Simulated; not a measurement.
# PtP2 at 2 levels of theory: results, times and hardware

The system is a crystal of composition PtP2. A run at the r²SCAN level (12 atoms, 6×6×6 k mesh) needed 2.5 min, on 1 thread of an AMD EPYC 9R14 (Zen 4), building on an earlier run.

Starting cell: 12 atoms, space group Pa-3, edges of 5.753 Å, angles of 90°, 15.87 Å³ per atom. Relaxation of cell and atoms, run with an electronic-structure code. Settings: plane waves to 420 eV with PAW; a 6×6×6 k mesh; no spin polarisation. PBE took 56 s on 2 threads of an Intel Xeon Platinum 8488C (Sapphire Rapids). Result: relaxed volume 15.87 Å³/atom, gap 1.15 eV.

Another cell: 12 atoms, space group Pa-3, edges of 5.626 Å, angles of 90°, 14.84 Å³ per atom. Single point with forces, stress, bands on a path, DOS, Bader charges, populations and fields on a grid, run with an electronic-structure code. Settings: plane waves to 500 eV with PAW; a 6×6×6 k mesh; no spin polarisation; started from an earlier run. r²SCAN took 2.5 min on 1 thread of an AMD EPYC 9R14 (Zen 4). Result: gap 1.72 eV, pressure 12.6 GPa, largest force 1.519 eV/Å.

The forces show that the atoms are well away from equilibrium.

The r²SCAN run was launched with `dft run input.yaml --threads 1 --pin off --max-ram 2560MiB --backend cpu --events-out ev --progress --plain --runs-dir out`.

Each time is the wall time of a single run on a host shared with other jobs, which makes it rough. The program was a development build of December 2026, and later builds may differ in speed. Gaps are read on the k mesh, which can miss the band edges. Results belong to these settings; their convergence is not shown here.
